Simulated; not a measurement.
# CH6FGaSi at 9 levels of theory: results, times and hardware

CH6FGaSi has 10 atoms, and is taken here with a charge of +1 and with spin multiplicity 2. A run at the CCSD(T)/def2-SVP level (108 basis functions) needed 3.4 min, on 1 thread of an Arm Neoverse V2. Every run below took under five minutes.

Neighbour distances include: Ga–Si 2.41 Å, Ga–F 1.77 Å, Ga–C 1.96 Å, Si–H 1.49 Å. Single points, run with an electronic-structure code. Settings: def2-SVP (108 functions); unrestricted. Each one ran with 1 thread of an Arm Neoverse V2.

| Method | Energy (hartree) | Correlation energy (hartree) | Wall time | Notes |
| --- | --- | --- | --- | --- |
| BLYP | −2355.18313 | – | 17 s |  |
| PBE | −2354.55521 | – | 17 s |  |
| r²SCAN | −2355.04986 | – | 33 s |  |
| HF | −2352.23769 | – | 10 s |  |
| B3LYP | −2355.22374 | – | 18 s |  |
| BHLYP | −2355.05163 | – | 21 s |  |
| PBE0 | −2354.62525 | – | 20 s |  |
| MP2 | −2352.86574 | −0.62805 | 11 s | 16 frozen orbitals |
| CCSD(T) | −2352.92149 | −0.68381 | 3.4 min | 16 frozen orbitals |

No ratio to PBE is drawn for the higher levels, because of different settings or searches for a lower state. MP2 gives 92 % of the correlation energy of CCSD(T).

The CCSD(T) run was launched with `dft run run.yaml --threads 1 --pin off --max-ram 2610MiB --events-out events.jsonl --progress --plain --runs-dir runs`.

Times are wall-clock times, each measured once on a host shared with other jobs, which makes it rough. The program was a development build of December 2026, and later builds may differ in speed. Unless noted, its times include a search for a lower state from other starts. Results belong to these settings; their convergence is not shown here.
